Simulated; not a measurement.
# Timings for Sn6P: PBE, B2PLYP and more

Sn6P has 7 atoms, and is taken here as neutral and with spin multiplicity 2. A run at the B2PLYP/def2-SVP level (174 basis functions) needed 11 s, on 4 threads of an Intel Xeon 6975P-C (Granite Rapids), building on an earlier run. Every run below took under a minute.

Neighbour distances: Sn–Sn 3.01 to 3.10 Å, Sn–P 2.76 to 2.79 Å. Single points, computed with an electronic-structure code. Settings: def2-SVP (174 functions); unrestricted; no search from other starts; core potential. Hardware for each run: 4 threads of an Intel Xeon 6975P-C (Granite Rapids).

| Method | Energy (hartree) | Wall time | Notes |
| --- | --- | --- | --- |
| PBE-D4 | −1627.18659 | 3.3 s | started from an earlier run |
| PBE0-D4 | −1627.23734 | 7.5 s |  |
| B2PLYP | −1625.51731 | 11 s | 29 frozen orbitals; started from an earlier run |

No ratio to PBE-D4 is drawn for PBE0-D4 or B2PLYP, because of different settings or a start from an earlier run.

The B2PLYP run was launched with `dft run in.yaml --threads 4 --pin off --events-out ev --progress --plain --max-ram 4787MiB`.

Times are wall-clock times, each measured once on a host shared with other jobs, which makes it rough. The program was a development build of December 2026, and later builds may differ in speed. The results hold for the settings shown, and need not be converged.
